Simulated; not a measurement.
# GeH4OF: results and run times by method

GeH4OF has 7 atoms, and is taken here with a charge of +1 and with spin multiplicity 1. A run at the CCSD(T)/def2-TZVPP level (166 basis functions) took 16 s, on 2 threads of an AMD EPYC 9B45 (Zen 5). Every run below took under a minute.

Neighbour distances: Ge–O 1.69 Å, Ge–H 1.52 Å, F–H 0.93 Å, O–H 0.98 Å. No bond of normal length joins GeH3O and HF, which come within 1.69 Å. Single points, run with an electronic-structure code. Settings: def2-TZVPP (166 functions). Each run used 2 threads of an AMD EPYC 9B45 (Zen 5).

| Method | Energy (hartree) | Correlation energy (hartree) | HOMO–LUMO gap (eV) | Wall time | Notes |
| --- | --- | --- | --- | --- | --- |
| PBE-D4 | −2253.78117 | – | – | 0.60 s |  |
| r²SCAN-D4 | −2254.18049 | – | – | 1.1 s |  |
| B3LYP-D4 | −2254.32651 | – | – | 0.80 s |  |
| PBE0-D4 | −2253.83246 | – | 7.39 | 0.75 s |  |
| ωB97M-V | −2254.09770 | – | – | 2.2 s |  |
| CCSD(T) | −2252.60111 | −0.78414 | – | 16 s | 11 frozen orbitals |

With matching settings and hardware, ωB97M-V took about 2.1 times as long as r²SCAN-D4, and CCSD(T) about 15 times. No ratio to r²SCAN-D4 is drawn for B3LYP-D4 or PBE0-D4, because of a very short run.

The CCSD(T) run was launched with `dft run in.yaml --threads 2 --pin off --events-out ev --progress --plain --max-ram 4352MiB`.

Each time is the wall time of a single run on a host shared with other jobs, which makes it rough. The program was a development build of December 2026, and later builds may differ in speed. Unless noted, its times include a search for a lower state from other starts. Results belong to these settings; their convergence is not shown here.
